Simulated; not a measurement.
# The cost of calculations on CH5F2NOSi

CH5F2NOSi (SMILES N[SiH](F)OCF) has 11 atoms, and is taken here as neutral and with spin multiplicity 1. A run at the CCSD(T)/def2-TZVPP level (267 basis functions) needed 5.3 min, on 4 threads of an Arm Neoverse V2.

Neighbour distances include: Si–F 1.60 Å, Si–O 1.64 Å, Si–N 1.68 Å, C–F 1.38 Å. Single points, run with an electronic-structure code. Each one ran with 4 threads of an Arm Neoverse V2.

| Method | Basis | Energy (hartree) | Correlation energy (hartree) | HOMO–LUMO gap (eV) | Dipole (D) | Wall time | Notes |
| --- | --- | --- | --- | --- | --- | --- | --- |
| PBE-D4 | def2-TZVPP (267 functions) | −660.05831 | – | 6.69 | 2.45 | 2.6 s | also forces |
| r²SCAN-D4 | def2-TZVPP (267 functions) | −660.39867 | – | 7.75 | 2.48 | 5.5 s | also forces |
| B3LYP-D4 | def2-TZVPP (267 functions) | −660.63056 | – | 8.41 | 2.47 | 4.9 s | also forces |
| PBE0-D4 | def2-TZVPP (267 functions) | −660.09493 | – | 9.04 | – | 3.3 s |  |
| ωB97X-V | def2-TZVPP (267 functions) | −660.42745 | – | 13.45 | – | 8.0 s |  |
| B2PLYP | def2-TZVPP (267 functions) | −660.24658 | – | – | – | 6.0 s | 10 frozen orbitals |
| MP2 | def2-QZVPP (505 functions) | −659.59912 | −1.33351 | – | – | 25 s | 10 frozen orbitals |
| CCSD(T) | def2-TZVPP (267 functions) | −659.53590 | −1.29755 | – | – | 5.3 min | 10 frozen orbitals |

On like hardware and at like settings, r²SCAN-D4/def2-TZVPP took about 2.1 times as long as PBE-D4/def2-TZVPP, and B3LYP-D4/def2-TZVPP about 1.9 times. No ratio to PBE-D4/def2-TZVPP is drawn for the other higher levels, since the runs differ in settings.

The CCSD(T)/def2-TZVPP run was launched with `dft run in.yaml --threads 4 --pin off --events-out ev --progress --plain --max-ram 10444MiB`.

Each time is the wall time of a single run on a host shared with other jobs, which makes it rough. The program was a development build of December 2026, and later builds may differ in speed. Unless noted, its times include a search for a lower state from other starts. Results belong to these settings; their convergence is not shown here.
